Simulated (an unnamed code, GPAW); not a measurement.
# Timings for TiS: PBE, r²SCAN and more

The system is a crystal of composition TiS. A relaxation of cell and atoms at the r²SCAN level (2 atoms, 14×14×14 k mesh) finished in the unnamed code, on 1 thread of an Arm Neoverse V2.

Cell: 2 atoms, space group Fm-3m, edges of 3.858 Å, angles of 60°, 20.30 Å³ per atom. Single points with stress, computed with GPAW 26.7.0. Settings: plane waves to 450 eV with PAW; a 7×7×7 k mesh; no spin polarisation.
- PBE: 6.8 s on 1 thread of an Arm Neoverse V1; no gap
- SCAN: 12 s on 1 thread of an Intel Xeon at 2.3 GHz; no gap

No cost ratio is given, since the runs differ in hardware.

Starting cell: 2 atoms, space group Fm-3m, edges of 3.560 Å, angles of 60°, 15.95 Å³ per atom. Relaxation of cell and atoms, computed with the unnamed code. Further output: populations and fields on a grid. Settings: plane waves to 500 eV with PAW; a 14×14×14 k mesh; spin-polarised. Result: relaxed volume 15.23 Å³/atom, no gap.

The r²SCAN run was launched with `dft run input.yaml --threads 1 --pin off --max-ram 2560MiB --backend cpu --events-out ev --progress --plain --runs-dir out`.

Each time is the wall time of a single run on a host shared with other jobs, which makes it rough. The unnamed code was a development build of December 2026. Some runs may not have reached the lowest state. Results belong to these settings; their convergence is not shown here.
